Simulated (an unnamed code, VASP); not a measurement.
# Timings for LuH3: PBE, B3LYP and more

The system is a crystal of composition LuH3. A run at the B3LYP level (4 atoms, 8×8×8 k mesh) finished in 44 s in the unnamed code, on 4 threads of an Arm Neoverse V2.

Cell: 4 atoms, space group I4/mmm, edges of 3.653 Å, angles of 125.5°, 125.5° and 80.8°, 7.80 Å³ per atom. Single points with forces and stress, computed with the unnamed code. Settings: plane waves to 420 eV with PAW; no spin polarisation.
- PBE (16×16×16 mesh; also analysis of states): 41 s on 1 thread of an Arm Neoverse V1; gap 0.01 eV, pressure 1.6 GPa
- B3LYP (8×8×8 mesh; also DOS, populations and fields on a grid): 44 s on 4 threads of an Arm Neoverse V2; gap 1.33 eV, pressure 4.9 GPa
- HSE06-D3(BJ) (8×8×8 mesh; also DOS and populations): 43 s on 4 threads of an Arm Neoverse V2; gap 0.61 eV, pressure −3.0 GPa

No ratio to PBE is drawn for B3LYP or HSE06-D3(BJ), since the runs differ in hardware and settings.

The cell is the same as above. Single points with forces and stress, run with VASP 6.6.1. Settings: no spin polarisation.
- PBEsol (plane waves to 600 eV with PAW (H, Lu); 12×12×12 mesh): no gap, pressure −2.3 GPa
- r²SCAN (plane waves to 660 eV with PAW (H, Lu); 9×9×9 mesh): gap 0.34 eV, pressure 0.9 GPa

Starting cell: 4 atoms, space group I4/mmm, edges of 3.607 Å, angles of 125.3°, 125.3° and 81°, 7.52 Å³ per atom. Relaxation at fixed volume, run with the unnamed code. Settings: plane waves to 500 eV with PAW; a 10×10×10 k mesh; no spin polarisation. r²SCAN-D4 took 6.8 s on 4 threads of an Intel Xeon Platinum 8488C (Sapphire Rapids). Result: gap 0.10 eV.

The B3LYP run was launched with `dft run input.yaml --threads 4 --pin off --max-ram 6144MiB --backend cpu --events-out ev --progress --plain --runs-dir out`.

Times are wall-clock times, each measured once on a host shared with other jobs, which makes it rough. The unnamed code was a development build of December 2026, and later builds may differ in speed. Gaps are read on the k mesh, which can miss the band edges. Results belong to these settings; their convergence is not shown here.
